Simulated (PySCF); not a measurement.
Timings for C4H11As: PW91 and PBE0

C4H11As (SMILES C[AsH]C(C)C) has 16 atoms, and is taken here as neutral and with spin multiplicity 1. A TDDFT calculation at the PBE0/def2-SVPD level (206 basis functions) took 29 s in PySCF, on 1 thread of an Intel Xeon 6975P-C (Granite Rapids). Every run below took under a minute.

Neighbour distances: C–As 1.97 to 2.01 Å, C–C 1.52 Å, As–H 1.51 Å, C–H 1.09 to 1.10 Å. TDDFT calculations with polarisability, computed with PySCF 2.14.0 (with in-house routines). Settings: density fitting. Each one ran with 1 thread of an Intel Xeon 6975P-C (Granite Rapids).

Method  Basis                      Lowest singlet excitation (eV)  HOMO–LUMO gap (eV)  Wall time  Notes
PW91    3-21G (80 functions)       6.77                            6.00                8.6 s      1 singlet and 5 triplets; Tamm–Dancoff; continuum solvent, water
PBE0    def2-SVPD (206 functions)  6.10                            7.19                29 s       6 singlets and 2 triplets; also fields on a grid

No cost ratio is given, since the runs differ in settings.

Each time is the wall time of a single run on a host shared with other jobs, which makes it rough. Results belong to these settings; their convergence is not shown here.
